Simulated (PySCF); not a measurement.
Timings for C5H4O2: PBE0 and B3LYP

C5H4O2 (SMILES C#CC=CC(=O)O) has 11 atoms, and is taken here as neutral and with spin multiplicity 1. An NMR calculation at the B3LYP/IGLO-II level (178 basis functions) took 16 s in PySCF, on 1 thread of an Arm Neoverse V2.

Neighbour distances: C–O 1.21 to 1.34 Å, C–C 1.20 to 1.47 Å, O–H 0.97 Å, C–H 1.05 to 1.08 Å. NMR calculations with field gradients, computed with PySCF 2.14.0 (with in-house routines). Settings: density fitting. Hardware for each run: 1 thread of an Arm Neoverse V2.

Method  Basis                     Mean C shielding (ppm)  Mean H shielding (ppm)  HOMO–LUMO gap (eV)  Wall time  Notes
B3LYP   IGLO-II (178 functions)   58.1                    26.16                   5.02                16 s       continuum solvent, water
PBE0    pcSseg-1 (139 functions)  59.9                    25.88                   5.44                12 s

No cost ratio is given, since the runs differ in settings.

Times are wall-clock times, each measured once on a shared host, where other jobs can slow it. The results hold for the settings shown, and need not be converged.
